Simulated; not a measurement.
# The cost of calculations on WGa2Sb4

The system is a crystal of composition WGa2Sb4. A relaxation of cell and atoms at the r²SCAN+rVV10 level (7 atoms, 8×8×8 k mesh) needed 3.2 min, on 4 threads of an Arm Neoverse V1. Every run below took under five minutes.

Starting cell: 7 atoms, space group R-3m, edges of 15.744 Å, angles of 12.5°, 22.60 Å³ per atom. Relaxation of cell and atoms, run with an electronic-structure code. Settings: plane waves to 500 eV with PAW; an 8×8×8 k mesh; no spin polarisation. r²SCAN+rVV10 took 3.2 min on 4 threads of an Arm Neoverse V1. Result: relaxed volume 23.34 Å³/atom, no gap.

Starting cell: 7 atoms, space group P1, edges of 15.648, 15.630 and 15.660 Å, angles of 12.5°, 12.3° and 12.7°, 22.30 Å³ per atom. Relaxation of cell and atoms, run with an electronic-structure code. Settings: plane waves to 420 eV with PAW; a 6×6×6 k mesh; no spin polarisation. PBEsol took 3.4 min on 4 threads of an Arm Neoverse V1. Result: relaxed volume 22.57 Å³/atom, no gap.

The r²SCAN+rVV10 run was launched with `dft run input.yaml --threads 4 --pin off --max-ram 4608MiB --backend cpu --events-out ev --progress --plain --runs-dir out`.

Each time is the wall time of a single run on a host shared with other jobs, which makes it rough. The program was a development build of December 2026, and later builds may differ in speed. Results belong to these settings; their convergence is not shown here.
